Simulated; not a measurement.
How long does CCSD(T) take for NaBH2S?

NaBH2S (SMILES B[S][Na]) has 5 atoms, and is taken here as neutral and with spin multiplicity 1. A run at the CCSD(T)/def2-TZVPP level (133 basis functions) finished in 59 s, on 2 threads of an Arm Neoverse V1. Every run below took under a minute.

Neighbour distances: Na–S 2.42 Å, B–S 1.71 Å, B–H 1.26 Å. The geometry need not be a minimum. Single points with forces, computed with an electronic-structure code. Settings: def2-TZVPP (133 functions). Each one ran with 2 threads of an Arm Neoverse V1.

Method     Energy (hartree)  Correlation energy (hartree)  HOMO–LUMO gap (eV)  Dipole (D)  Wall time  Notes
PBE-D4     −586.26209        –                             –                   8.84        1.6 s
r²SCAN-D4  −586.51839        –                             –                   9.51        3.4 s
PBE0-D4    −586.31663        –                             3.52                9.33        2.0 s
ωB97M-V    −586.53866        –                             –                   9.46        8.0 s
CCSD(T)    −585.79717        −0.50567                      –                   –           59 s       7 frozen orbitals

At the same numerical settings on the same kind of machine, r²SCAN-D4 took about 2.1 times as long as PBE-D4, ωB97M-V about 5.0 times and CCSD(T) about 37 times.

The CCSD(T) run was launched with:
    dft run in.yaml --threads 2 --pin off --events-out ev --progress --plain --max-ram 3481MiB

Each time is the wall time of a single run on a host shared with other jobs, which makes it rough. The times of the program are those of a development build of December 2026. Unless noted, its times include a search for a lower state from other starts. Results belong to these settings; their convergence is not shown here.
